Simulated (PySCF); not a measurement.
# C3H2BF2NS2 at 4 levels of theory: results, times and hardware

C3H2BF2NS2 (SMILES N#CB1SCC(F)(F)S1) has 11 atoms, and is taken here as neutral and with spin multiplicity 1. An NMR calculation at the B3LYP/6-311G** level (190 basis functions) needed 23 s in PySCF, on 1 thread of an Arm Neoverse V1. Every run below took under a minute.

Neighbour distances include: C–S 1.83 to 1.85 Å, B–S 1.78 to 1.79 Å, C–F 1.35 Å, C–N 1.15 Å. NMR calculations, run with PySCF 2.14.0 (with in-house routines). Settings: density fitting. Hardware for each run: 1 thread of an Arm Neoverse V1.
- B97-D (cc-pVDZ, 144 functions; continuum solvent, dimethylsulfoxide): 15 s; mean C shielding 89.2 ppm, mean H shielding 27.77 ppm, HOMO–LUMO gap 3.67 eV
- B3LYP (6-311G**, 190 functions): 23 s; mean C shielding 77.6 ppm, mean H shielding 28.56 ppm, HOMO–LUMO gap 5.29 eV
- HSE06 (pcSseg-0, 93 functions; also fields on a grid): 23 s; mean C shielding 76.4 ppm, mean H shielding 29.21 ppm, HOMO–LUMO gap 5.06 eV
- PBE0 (pcSseg-1, 177 functions; also field gradients): 23 s; mean C shielding 78.4 ppm, mean H shielding 27.91 ppm, HOMO–LUMO gap 5.69 eV

No ratio to B97-D/cc-pVDZ is drawn for B3LYP/6-311G**, HSE06/pcSseg-0 or PBE0/pcSseg-1, since the runs differ in settings.

Times are wall-clock times, each measured once on a shared host, where other jobs can slow it. The results hold for the settings shown, and need not be converged.
